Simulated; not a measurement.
# What PBE and CCSD(T) cost for Tl2H

Tl2H has 3 atoms, and is taken here with a charge of +1 and with spin multiplicity 1. A run at the CCSD(T)/def2-TZVPP level (114 basis functions) finished in 3.3 s, on 4 threads of an Arm Neoverse V1, building on an earlier run. Every run below took under ten seconds.

Neighbour distances: Tl–H 2.13 Å. Single points, computed with an electronic-structure code. Settings: no search from other starts; core potential; started from an earlier run. Hardware for each run: 4 threads of an Arm Neoverse V1.

| Method | Basis | Energy (hartree) | Correlation energy (hartree) | HOMO–LUMO gap (eV) | Wall time | Notes |
| --- | --- | --- | --- | --- | --- | --- |
| BLYP-D4 | def2-TZVP (106 functions) | −345.43140 | – | 3.09 | 0.86 s |  |
| PBE-D4 | def2-TZVP (106 functions) | −345.52733 | – | 3.18 | 0.70 s |  |
| r²SCAN-D4 | def2-TZVP (106 functions) | −345.60794 | – | 3.71 | 1.6 s |  |
| BHLYP-D4 | def2-TZVP (106 functions) | −345.21076 | – | 6.15 | 1.1 s |  |
| CAM-B3LYP-D4 | def2-TZVP (106 functions) | −345.37719 | – | 6.67 | 1.0 s |  |
| r²SCAN0-D4 | def2-TZVP (106 functions) | −345.48705 | – | 5.11 | 1.9 s |  |
| MP2 | def2-TZVP (106 functions) | −344.16547 | −0.71358 | – | 0.80 s | 8 frozen orbitals |
| RPA@PBE | def2-TZVP (106 functions) | −344.32425 | −0.90541 | – | 1.7 s | 8 frozen orbitals |
| CCSD(T) | def2-TZVPP (114 functions) | −344.13981 | −0.68783 | – | 3.3 s | 8 frozen orbitals |

No ratio to PBE-D4/def2-TZVP is drawn for the higher levels, because of different settings or a start from an earlier run.

The CCSD(T)/def2-TZVPP run was launched with `dft run in.yaml --threads 4 --pin off --events-out ev --progress --plain --max-ram 3916MiB`.

Each time is the wall time of a single run on a shared host, where other jobs can slow it. The program was a development build of December 2026, and later builds may differ in speed. Results belong to these settings; their convergence is not shown here.
